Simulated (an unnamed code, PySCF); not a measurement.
CH10GeOSi2 at 4 levels of theory: results, times and hardware

CH10GeOSi2 (SMILES C[SiH]([GeH3])O[SiH3]) has 15 atoms, and is taken here as neutral and with spin multiplicity 1. A run at the CCSD(T)/def2-SVP level (146 basis functions) took 26 s in the unnamed code, on 4 threads of an Arm Neoverse V1.

Neighbour distances include: Ge–Si 2.41 Å, Si–O 1.66 to 1.67 Å, Si–C 1.88 Å, Ge–H 1.55 Å. Single points, run with the unnamed code. Each one ran with 4 threads of an Arm Neoverse V1.

Method   Basis                       Energy (hartree)  Correlation energy (hartree)  Wall time  Notes
MP2      def2-TZVPP (334 functions)  −2772.88699       −0.92708                      8.4 s      21 frozen orbitals
CCSD(T)  def2-SVP (146 functions)    −2772.18982       −0.84831                      26 s       21 frozen orbitals

No ratio is drawn from the two times, since the runs differ in settings.

Another geometry was used too. Neighbour distances include: Ge–Si 2.34 Å, Si–O 1.62 Å, Si–C 1.90 Å, Ge–H 1.50 Å. TDDFT calculation with polarisability, run with PySCF 2.14.0 (with in-house routines). Settings: def2-SVPD (209 functions); density fitting; PBE0 (6 singlets and 2 triplets). Result: lowest singlet excitation 6.31 eV, HOMO–LUMO gap 7.54 eV.

Neighbour distances include: Ge–Si 2.34 Å, Si–O 1.62 Å, Si–C 1.90 Å, Ge–H 1.50 Å. Single point, run with the unnamed code. Settings: def2-SVP (146 functions); no search from other starts. r²SCAN-D4 took 2.3 s on 4 threads of an Arm Neoverse V1. Result: energy −2774.74908 hartree.

The CCSD(T)/def2-SVP run was launched with:
    dft run input.yaml --threads 4 --pin off --max-ram 7830MiB --events-out events.jsonl --progress --plain --runs-dir runs

Times are wall-clock times, each measured once on a shared host, where other jobs can slow it. The unnamed code was a development build of December 2026, and later builds may differ in speed. Unless noted, its times include a search for a lower state from other starts. The results hold for the settings shown, and need not be converged.
